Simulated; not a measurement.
# The cost of calculations on C4H4Zn

C4H4Zn (SMILES C=CC#[C][ZnH]) has 9 atoms, and is taken here as neutral and with spin multiplicity 3, which need not be its ground state. A run at the PBE0/def2-TZVPD level (235 basis functions) finished in 56 s, on 2 threads of an Intel Xeon at 2.5 GHz (Skylake/Cascade Lake). Every run below took under a minute.

Neighbour distances: Zn–C 1.89 Å, C–C 1.23 to 1.42 Å, Zn–H 1.53 Å, C–H 1.09 to 1.10 Å. Single point, computed with an electronic-structure code. Settings: def2-TZVPD (235 functions); unrestricted. PBE0 took 56 s on 2 threads of an Intel Xeon at 2.5 GHz (Skylake/Cascade Lake). Result: energy −1933.63027 hartree.

Another geometry was used too. Neighbour distances: Zn–C 1.92 Å, C–C 1.21 to 1.41 Å, Zn–H 1.49 Å, C–H 1.08 Å. Single point, run with an electronic-structure code. Settings: def2-SVP (107 functions); unrestricted; no search from other starts. r²SCAN-D4 took 8.1 s on 2 threads of an Intel Xeon at 2.5 GHz (Skylake/Cascade Lake). Result: energy −1933.53162 hartree.

The PBE0/def2-TZVPD run was launched with `dft run input.yaml --threads 2 --pin off --max-ram 4350MiB --events-out events.jsonl --progress --plain --runs-dir runs`.

Each time is the wall time of a single run on a shared host, where other jobs can slow it. The times of the program are those of a development build of December 2026. Unless noted, its times include a search for a lower state from other starts. The results hold for the settings shown, and need not be converged.
